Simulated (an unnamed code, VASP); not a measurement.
# The cost of calculations on SrAuI3

The system is a crystal of composition SrAuI3. A relaxation of cell and atoms at the r²SCAN+rVV10 level (10 atoms, 4×4×4 k mesh) took 6.1 min in the unnamed code, on 2 threads of an AMD EPYC 7R13 (Zen 3).

Starting cell: 10 atoms, space group R3c, edges of 8.365 Å, angles of 55.5°, 37.08 Å³ per atom. Relaxation of cell and atoms, computed with the unnamed code. Settings: plane waves to 500 eV with PAW; a 4×4×4 k mesh; no spin polarisation. r²SCAN+rVV10 took 6.1 min on 2 threads of an AMD EPYC 7R13 (Zen 3). Result: relaxed volume 38.69 Å³/atom, gap 1.50 eV.

Another cell: 20 atoms, space group Cc, edges of 14.943, 9.136 and 7.471 Å, angles of 65.4°, 60.7° and 65.4°, 38.99 Å³ per atom. Single point with forces and stress, computed with VASP 6.6.1. Settings: plane waves to 500 eV with PAW (Au, I, Sr_sv); a 2×4×4 k mesh; no spin polarisation; PBEsol. Result: gap 2.23 eV, pressure 0.0 GPa, largest force 0.015 eV/Å.

The r²SCAN+rVV10 run was launched with `dft run input.yaml --threads 2 --pin off --max-ram 20275MiB --backend cpu --events-out ev --progress --plain --runs-dir out`.

Times are wall-clock times, each measured once on a host shared with other jobs, which makes it rough. The unnamed code was a development build of December 2026, and later builds may differ in speed. Gaps are read on the k mesh, which can miss the band edges. Results belong to these settings; their convergence is not shown here.
